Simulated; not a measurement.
# Timings for C2H8OSi: BLYP, CCSD(T) and more

C2H8OSi (SMILES COC[SiH3]) has 12 atoms, and is taken here as neutral and with spin multiplicity 1. A run at the CCSD(T)/def2-TZVPP level (247 basis functions) took 2.8 min, on 4 threads of an Arm Neoverse N1. Every run below took under five minutes.

Neighbour distances: Si–C 1.89 Å, C–O 1.40 to 1.41 Å, Si–H 1.49 Å, C–H 1.09 to 1.10 Å. Single points, run with an electronic-structure code. Each run used 4 threads of an Arm Neoverse N1.

| Method | Basis | Energy (hartree) | Correlation energy (hartree) | HOMO–LUMO gap (eV) | Dipole (D) | Wall time | Notes |
| --- | --- | --- | --- | --- | --- | --- | --- |
| BLYP-D4 | def2-TZVPP (247 functions) | −445.73056 | – | 5.93 | – | 2.8 s |  |
| revPBE-D4 | def2-TZVPP (247 functions) | −445.69447 | – | 5.97 | – | 2.8 s |  |
| B97M-V | def2-TZVPP (247 functions) | −445.68484 | – | 6.57 | – | 13 s |  |
| r²SCAN-D4 | def2-TZVPP (247 functions) | −445.66607 | – | 6.75 | 1.50 | 7.0 s | also forces |
| HSE06-D4 | def2-TZVPP (247 functions) | −445.46712 | – | 7.55 | – | 4.2 s |  |
| PBE0-D4 | def2-TZVPP (247 functions) | −445.48301 | – | 8.32 | – | 3.9 s |  |
| r²SCAN0-D4 | def2-TZVPP (247 functions) | −445.64552 | – | 8.90 | – | 6.5 s |  |
| PBE-QIDH | def2-TZVPP (247 functions) | −445.37146 | – | – | – | 7.0 s | 8 frozen orbitals |
| MP2 | def2-QZVPP (481 functions) | −445.01996 | −0.76910 | – | – | 31 s | 8 frozen orbitals |
| RPA@PBE | def2-TZVPP (247 functions) | −445.41500 | −1.23141 | – | – | 7.5 s | 8 frozen orbitals |
| CCSD(T) | def2-TZVPP (247 functions) | −445.02940 | −0.79522 | – | – | 2.8 min | 8 frozen orbitals |

On like hardware and at like settings, PBE-QIDH/def2-TZVPP took about 2.5 times as long as BLYP-D4/def2-TZVPP, RPA@PBE/def2-TZVPP about 2.7 times and CCSD(T)/def2-TZVPP about 61 times. No ratio to BLYP-D4/def2-TZVPP is drawn for r²SCAN-D4/def2-TZVPP or MP2/def2-QZVPP, since the runs differ in settings.

The CCSD(T)/def2-TZVPP run was launched with `dft run in.yaml --threads 4 --pin off --events-out ev --progress --plain --max-ram 10444MiB`.

Times are wall-clock times, each measured once on a shared host, where other jobs can slow it. The program was a development build of December 2026, and later builds may differ in speed. Unless noted, its times include a search for a lower state from other starts. The results hold for the settings shown, and need not be converged.
